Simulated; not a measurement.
# Timings for C6H7BO: HF and r²SCAN

C6H7BO (SMILES BC(=C)c1ccoc1) has 15 atoms, and is taken here as neutral and with spin multiplicity 1. A run at the r²SCAN-D4/def2-SVP level (147 basis functions) needed 2.2 s, on 4 threads of an Arm Neoverse V1. Every run below took under ten seconds.

Neighbour distances include: C–O 1.34 Å, C–C 1.35 to 1.46 Å, B–C 1.55 Å, C–H 1.07 to 1.08 Å. Single points, computed with an electronic-structure code. Hardware for each run: 4 threads of an Arm Neoverse V1.

| Method | Basis | Energy (hartree) | Wall time | Notes |
| --- | --- | --- | --- | --- |
| r²SCAN-D4 | def2-SVP (147 functions) | −332.41249 | 2.2 s | no search from other starts |
| HF | STO-3G (47 functions) | −326.64051 | 0.20 s |  |

No ratio is drawn from the two times, since the runs differ in settings.

The r²SCAN-D4/def2-SVP run was launched with `dft run input.yaml --threads 4 --pin off --max-ram 7830MiB --events-out events.jsonl --progress --plain --runs-dir runs`.

Times are wall-clock times, each measured once on a shared host, where other jobs can slow it. The times of the program are those of a development build of December 2026. Unless noted, its times include a search for a lower state from other starts. Results belong to these settings; their convergence is not shown here.
